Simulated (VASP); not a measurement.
The cost of calculations on Mn2Hg5

The system is a crystal of composition Mn2Hg5. A run at the r²SCAN level (14 atoms, 3×3×10 k mesh) took 20 min in VASP, on one NVIDIA H100 GPU and 1 MPI rank on an AMD EPYC 7R13 (Zen 3).

Cell: 14 atoms, space group P4/mbm, edges of 9.758, 9.758 and 2.998 Å, angles of 90°, 20.39 Å³ per atom. Single points with forces, stress and populations, computed with VASP 6.6.1. Settings: plane waves to 520 eV with PAW (Hg, Mn_pv); a 3×3×10 k mesh; spin-polarised. Hardware for each run: one NVIDIA H100 GPU and 1 MPI rank on an AMD EPYC 7R13 (Zen 3).

Method  Gap (eV)  Pressure (GPa)  Largest force (eV/Å)  Net moment (μB)  Wall time  Notes
PBE     none      3.1             0.082                 0.00             6.1 min    also fields on a grid
r²SCAN  none      2.6             0.081                 16.31            20 min

No ratio is drawn from the two times, since the runs differ in settings. The time of r²SCAN includes a first step with PBE, which took 7.8 min.

Each step of the r²SCAN run was launched with:
    mpirun -np 1 vasp_std > vasp.out

Times are wall-clock times, each measured once on a shared host, where other jobs can slow it. Other jobs may have used the GPU too. Results belong to these settings; their convergence is not shown here.
